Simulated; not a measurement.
# CuCdO3: results and run times by method

The system is a crystal of composition CuCdO3. A run at the r²SCAN level (5 atoms, 10×10×6 k mesh) took 70 s, on 1 thread of an Intel Xeon at 2.7 GHz.

Starting cell: 5 atoms, space group P4/mmm, edges of 2.980, 2.980 and 6.072 Å, angles of 90°, 10.78 Å³ per atom. Relaxation of cell and atoms, computed with an electronic-structure code. Further output: populations. Settings: plane waves to 420 eV with PAW; a 10×10×6 k mesh; spin-polarised. PBE took 96 s on 1 thread of an Intel Xeon at 2.7 GHz. Result: relaxed volume 10.73 Å³/atom, no gap, net moment 0.75 μB.

Another cell: 5 atoms, space group P4/mmm, edges of 2.972, 2.972 and 6.077 Å, angles of 90°, 10.73 Å³ per atom. Single point with forces, stress and populations, computed with an electronic-structure code. Settings: plane waves to 500 eV with PAW; a 10×10×6 k mesh; spin-polarised. r²SCAN took 70 s on 1 thread of an Intel Xeon at 2.7 GHz. Result: no gap, pressure −7.3 GPa, largest force 0.145 eV/Å, net moment 0.72 μB.

The r²SCAN run was launched with `dft run input.yaml --threads 1 --pin off --max-ram 2560MiB --backend cpu --events-out ev --progress --plain --runs-dir out`.

Times are wall-clock times, each measured once on a shared host, where other jobs can slow it. The program was a development build of December 2026, and later builds may differ in speed. With spin, its times can include a search for a lower state. Some runs may not have reached the lowest state. The results hold for the settings shown, and need not be converged.
